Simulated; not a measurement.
# How long does r²SCAN take for AlSiNH4F?

AlSiNH4F has 8 atoms, and is taken here as neutral and with spin multiplicity 2. A run at the r²SCAN-D4/def2-SVP level (84 basis functions) needed 4.5 s, on 2 threads of an AMD EPYC 7R43 (Zen 3). Every run below took under ten seconds.

Neighbour distances include: Al–Si 2.58 Å, Al–F 1.66 Å, Si–N 1.79 Å, Al–N 2.13 Å. Single points, run with an electronic-structure code. Settings: unrestricted. Hardware for each run: 2 threads of an AMD EPYC 7R43 (Zen 3).

| Method | Basis | Energy (hartree) | Wall time | Notes |
| --- | --- | --- | --- | --- |
| r²SCAN-D4 | def2-SVP (84 functions) | −688.52331 | 4.5 s | no search from other starts |
| HF | STO-3G (32 functions) | −678.70220 | 0.65 s |  |

No cost ratio is given, since the runs differ in settings.

The r²SCAN-D4/def2-SVP run was launched with `dft run input.yaml --threads 2 --pin off --max-ram 4350MiB --events-out events.jsonl --progress --plain --runs-dir runs`.

Times are wall-clock times, each measured once on a shared host, where other jobs can slow it. The program was a development build of December 2026, and later builds may differ in speed. Unless noted, its times include a search for a lower state from other starts. Results belong to these settings; their convergence is not shown here.
